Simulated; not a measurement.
# The cost of calculations on AlSi2H4F

AlSi2H4F (SMILES F[SiH]=[Si+][AlH3-]) has 8 atoms, and is taken here as neutral and with spin multiplicity 1. A run at the r²SCAN-D4/def2-SVP level (88 basis functions) needed 4.2 s, on 1 thread of an Intel Xeon at 2.5 GHz (Skylake/Cascade Lake). Every run below took under ten seconds.

Neighbour distances include: Si–Si 2.22 Å, Al–Si 2.49 Å, Si–F 1.64 Å, Si–H 1.47 Å. Single points, computed with an electronic-structure code. Hardware for each run: 1 thread of an Intel Xeon at 2.5 GHz (Skylake/Cascade Lake).

| Method | Basis | Energy (hartree) | HOMO–LUMO gap (eV) | Wall time | Notes |
| --- | --- | --- | --- | --- | --- |
| r²SCAN-D4 | def2-SVP (88 functions) | −923.10470 | 0.98 | 4.2 s | no search from other starts |
| HF | STO-3G (36 functions) | −910.38750 | – | 0.63 s |  |

No cost ratio is given, since the runs differ in settings.

The r²SCAN-D4/def2-SVP run was launched with `dft run input.yaml --threads 1 --pin off --max-ram 2610MiB --events-out events.jsonl --progress --plain --runs-dir runs`.

Times are wall-clock times, each measured once on a host shared with other jobs, which makes it rough. The program was a development build of December 2026, and later builds may differ in speed. Unless noted, its times include a search for a lower state from other starts. The results hold for the settings shown, and need not be converged.
